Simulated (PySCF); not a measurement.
# C6H7F3Si: results and run times by method

C6H7F3Si (SMILES FC(F)(F)CC1=C[SiH2]C=C1) has 17 atoms, and is taken here as neutral and with spin multiplicity 1. An NMR calculation at the PBE0/pcSseg-1 level (212 basis functions) needed 76 s in PySCF, on 1 thread of an Arm Neoverse N1. Every run below took under five minutes.

Neighbour distances include: Si–C 1.87 Å, C–F 1.33 to 1.34 Å, C–C 1.35 to 1.51 Å, Si–H 1.49 to 1.50 Å. NMR calculations, run with PySCF 2.14.0 (with in-house routines). Settings: pcSseg-1 (212 functions); density fitting. Each one ran with 1 thread of an Arm Neoverse N1.
- PBE: 90 s; mean C shielding 52.5 ppm, mean H shielding 26.18 ppm, HOMO–LUMO gap 3.35 eV
- PBE0 (continuum solvent, cyclohexane): 76 s; mean C shielding 56.5 ppm, mean H shielding 26.19 ppm, HOMO–LUMO gap 5.25 eV

No cost ratio is given, since the runs differ in settings.

Each time is the wall time of a single run on a host shared with other jobs, which makes it rough. Results belong to these settings; their convergence is not shown here.
